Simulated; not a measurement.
# What PBE and MP2 cost for C6H10MnO6

C6H10MnO6 has 23 atoms, and is taken here as neutral and with spin multiplicity 2. A run at the MP2/def2-TZVP level (477 basis functions) took 2.5 min, on 8 threads of an Arm Neoverse V1, building on an earlier run. Every run below took under five minutes.

Neighbour distances include: Mn–O 1.87 to 2.03 Å, C–O 1.27 to 1.29 Å, C–C 1.40 to 1.41 Å, O–H 0.97 to 1.02 Å. No bond of normal length joins C6H8MnO5 and H2O, which come within 1.60 Å. Single points, computed with an electronic-structure code. Settings: unrestricted; no search from other starts; started from an earlier run. Hardware for each run: 8 threads of an Arm Neoverse V1.
- BLYP-D4 (def2-TZVP, 477 functions): 18 s; energy −1837.34400 hartree
- PBE-D4 (def2-TZVP, 477 functions): 20 s; energy −1836.42064 hartree
- r²SCAN-D4 (def2-TZVP, 477 functions): 98 s; energy −1837.02585 hartree
- HF (STO-3G, 88 functions): 4.9 s; energy −1810.96438 hartree
- PBE0-D4 (def2-TZVP, 477 functions): 2.2 min; energy −1836.39957 hartree
- MP2 (def2-TZVP, 477 functions; 17 frozen orbitals): 2.5 min; energy −1835.06946 hartree, correlation energy −2.78368 hartree

No ratio to PBE-D4/def2-TZVP is drawn for r²SCAN-D4/def2-TZVP, PBE0-D4/def2-TZVP or MP2/def2-TZVP, because of a start from an earlier run. ⟨S²⟩ of the unrestricted determinant reaches 3.03, against 0.75 for a pure spin state.

The MP2/def2-TZVP run was launched with `dft run in.yaml --threads 8 --pin off --events-out ev --progress --plain --max-ram 19148MiB`.

Times are wall-clock times, each measured once on a shared host, where other jobs can slow it. The program was a development build of December 2026, and later builds may differ in speed. Results belong to these settings; their convergence is not shown here.
